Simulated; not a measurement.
# What HF and r²SCAN cost for CH5SSe

CH5SSe (SMILES CS[SeH2+]) has 8 atoms, and is taken here with a charge of +1 and with spin multiplicity 1. A run at the r²SCAN-D4/def2-SVP level (89 basis functions) took 1.5 s, on 2 threads of an Arm Neoverse V1. Every run below took under ten seconds.

Neighbour distances: Se–S 2.18 Å, C–S 1.82 Å, Se–H 1.48 Å, C–H 1.09 Å. Single points, run with an electronic-structure code. Each run used 2 threads of an Arm Neoverse V1.
- r²SCAN-D4 (def2-SVP, 89 functions; no search from other starts): 1.5 s; energy −2840.04481 hartree
- HF (STO-3G, 37 functions): 0.16 s; energy −2806.82279 hartree

No cost ratio is given, since the runs differ in settings.

The r²SCAN-D4/def2-SVP run was launched with `dft run input.yaml --threads 2 --pin off --max-ram 4350MiB --events-out events.jsonl --progress --plain --runs-dir runs`.

Each time is the wall time of a single run on a shared host, where other jobs can slow it. The program was a development build of December 2026, and later builds may differ in speed. Unless noted, its times include a search for a lower state from other starts. Results belong to these settings; their convergence is not shown here.
